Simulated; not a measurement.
# Timings for CH7BFNSi: BLYP, CCSD(T) and more

CH7BFNSi (SMILES C[SiH](F)BN) has 12 atoms, and is taken here as neutral and with spin multiplicity 1. A run at the CCSD(T)/def2-TZVPP level (264 basis functions) needed 44 s, on 4 threads of an AMD EPYC 9R45 (Zen 5).

Neighbour distances include: Si–F 1.62 Å, Si–C 1.87 Å, B–Si 2.01 Å, B–N 1.39 Å. Single points, run with an electronic-structure code. Each run used 4 threads of an AMD EPYC 9R45 (Zen 5).

| Method | Basis | Energy (hartree) | Correlation energy (hartree) | HOMO–LUMO gap (eV) | Dipole (D) | Wall time | Notes |
| --- | --- | --- | --- | --- | --- | --- | --- |
| BLYP-D4 | def2-TZVPP (264 functions) | −511.41662 | – | 4.93 | – | 0.75 s |  |
| revPBE-D4 | def2-TZVPP (264 functions) | −511.35729 | – | 4.90 | – | 0.75 s |  |
| B97M-V | def2-TZVPP (264 functions) | −511.36333 | – | 5.36 | – | 2.6 s |  |
| r²SCAN-D4 | def2-TZVPP (264 functions) | −511.33020 | – | 5.38 | 1.85 | 1.4 s | also forces |
| HSE06-D4 | def2-TZVPP (264 functions) | −511.08845 | – | 6.28 | – | 1.1 s |  |
| PBE0-D4 | def2-TZVPP (264 functions) | −511.10717 | – | 7.06 | – | 1.0 s |  |
| r²SCANh-D4 | def2-TZVPP (264 functions) | −511.31902 | – | 6.18 | – | 1.6 s |  |
| B2PLYP | def2-TZVPP (264 functions) | −511.18853 | – | – | – | 1.9 s | 9 frozen orbitals |
| MP2 | def2-QZVPP (508 functions) | −510.61920 | −0.93067 | – | – | 7.5 s | 9 frozen orbitals |
| RPA@PBE | def2-TZVPP (264 functions) | −511.04233 | −1.43093 | – | – | 1.8 s | 9 frozen orbitals |
| CCSD(T) | def2-TZVPP (264 functions) | −510.60978 | −0.94102 | – | – | 44 s | 9 frozen orbitals |

On like hardware and at like settings, B2PLYP/def2-TZVPP took about 0.72 times as long as B97M-V/def2-TZVPP, RPA@PBE/def2-TZVPP about 0.68 times and CCSD(T)/def2-TZVPP about 16 times. A ratio under one can come from fewer iterations or a quieter host. No ratio to B97M-V/def2-TZVPP is drawn for MP2/def2-QZVPP, since the runs differ in settings.

The CCSD(T)/def2-TZVPP run was launched with `dft run in.yaml --threads 4 --pin off --events-out ev --progress --plain --max-ram 10444MiB`.

Times are wall-clock times, each measured once on a shared host, where other jobs can slow it. The program was a development build of December 2026, and later builds may differ in speed. Unless noted, its times include a search for a lower state from other starts. The results hold for the settings shown, and need not be converged.
